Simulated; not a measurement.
# CH5Al2Cl: results and run times by method

CH5Al2Cl has 9 atoms, and is taken here as neutral and with spin multiplicity 1. A run at the CCSD(T)/def2-SVP level (93 basis functions) finished in 3.3 s, on 1 thread of an Intel Xeon 6975P-C (Granite Rapids).

Neighbour distances include: Al–Cl 2.18 to 2.68 Å, Al–Al 2.95 Å, Al–C 1.91 to 1.99 Å, Al–H 1.58 to 1.59 Å. Single points, computed with an electronic-structure code. Each one ran with 1 thread of an Intel Xeon 6975P-C (Granite Rapids).

| Method | Basis | Energy (hartree) | Correlation energy (hartree) | HOMO–LUMO gap (eV) | Dipole (D) | Wall time | Notes |
| --- | --- | --- | --- | --- | --- | --- | --- |
| PBE0 | def2-TZVPD (214 functions) | −985.84515 | – | 5.89 | 2.77 | 7.8 s | also forces |
| MP2 | def2-TZVPP (227 functions) | −984.75362 | −0.52886 | – | – | 5.1 s | 16 frozen orbitals |
| CCSD(T) | def2-SVP (93 functions) | −984.32496 | −0.46833 | – | – | 3.3 s | 16 frozen orbitals |

No ratio to PBE0/def2-TZVPD is drawn for MP2/def2-TZVPP or CCSD(T)/def2-SVP, since the runs differ in settings.

Another geometry was used too. Neighbour distances include: Al–Cl 2.12 to 2.32 Å, Al–Al 2.80 Å, Al–C 1.96 to 2.07 Å, Al–H 1.54 to 1.56 Å. Single point, computed with an electronic-structure code. Settings: def2-SVP (93 functions); no search from other starts. r²SCAN-D4 took 1.6 s on 1 thread of an Intel Xeon 6975P-C (Granite Rapids). Result: energy −985.78744 hartree, HOMO–LUMO gap 4.22 eV.

The CCSD(T)/def2-SVP run was launched with `dft run input.yaml --threads 1 --pin off --max-ram 2610MiB --events-out events.jsonl --progress --plain --runs-dir runs`.

Times are wall-clock times, each measured once on a shared host, where other jobs can slow it. The program was a development build of December 2026, and later builds may differ in speed. Unless noted, its times include a search for a lower state from other starts. The results hold for the settings shown, and need not be converged.
